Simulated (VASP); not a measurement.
# Timings for DySb: PBE and r²SCAN

The system is a crystal of composition DySb. A run at the r²SCAN level (2 atoms, 8×8×8 k mesh) took 10 min in VASP, with 1 MPI rank on an Intel Xeon.

Cell: 2 atoms, space group Fm-3m, edges of 4.351 Å, angles of 60°, 29.12 Å³ per atom. Single points with populations, computed with VASP 6.6.1. Settings: spin-polarised.

| Method | Basis | k mesh | Gap (eV) | Pressure (GPa) | Net moment (μB) | Wall time | Hardware |
| --- | --- | --- | --- | --- | --- | --- | --- |
| PBE | PAW (Dy_3, Sb), 900 eV | 18×18×18 | none | 1.4 | 0.00 | 16 min | 1 MPI rank, Intel Xeon Platinum 8559C (Emerald Rapids) |
| r²SCAN | PAW (Dy, Sb), 800 eV | 8×8×8 | none | 3.0 | 4.82 | 10 min | 1 MPI rank, Intel Xeon |

No ratio is drawn from the two times, since the runs differ in hardware and settings. The time of r²SCAN includes a first step with PBE, which took 4.1 min.

Each step of the r²SCAN run was launched with `mpirun -np 1 vasp_std > vasp.out`.

Times are wall-clock times, each measured once on a shared host, where other jobs can slow it. Some runs may not have reached the lowest state. The results hold for the settings shown, and need not be converged.
